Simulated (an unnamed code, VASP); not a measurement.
# Na2CeSi2: results and run times by method

The system is a crystal of composition Na2CeSi2. A run at the r²SCAN level (5 atoms, 5×5×5 k mesh) needed 10 s in the unnamed code, on 1 thread of an AMD EPYC 9R45 (Zen 5).

Cell: 5 atoms, space group I4/mmm, edges of 4.529, 4.529 and 6.178 Å, angles of 68.5°, 68.5° and 90°, 21.67 Å³ per atom. Single point with forces and stress, run with VASP 6.6.1. Settings: plane waves to 500 eV with PAW (Ce, Na_pv, Si); a 6×6×6 k mesh; no spin polarisation; PBE with 1 MPI rank on an AMD EPYC 9R14 (Zen 4). Result: no gap, pressure 4.6 GPa, largest force 3.329 eV/Å.

The forces show that the atoms are well away from equilibrium.

Another cell: 5 atoms, space group I4/mmm, edges of 4.381, 4.381 and 6.040 Å, angles of 68.7°, 68.7° and 90°, 19.90 Å³ per atom. Single point with forces, stress and fields on a grid, run with the unnamed code. Settings: plane waves to 500 eV with PAW; a 5×5×5 k mesh; no spin polarisation. r²SCAN took 10 s on 1 thread of an AMD EPYC 9R45 (Zen 5). Result: no gap, pressure 9.7 GPa, largest force 1.675 eV/Å.

The forces show that the atoms are well away from equilibrium.

The r²SCAN run was launched with `dft run input.yaml --threads 1 --pin off --max-ram 2560MiB --backend cpu --events-out ev --progress --plain --runs-dir out`.

Each time is the wall time of a single run on a host shared with other jobs, which makes it rough. The unnamed code was a development build of December 2026, and later builds may differ in speed. The results hold for the settings shown, and need not be converged.
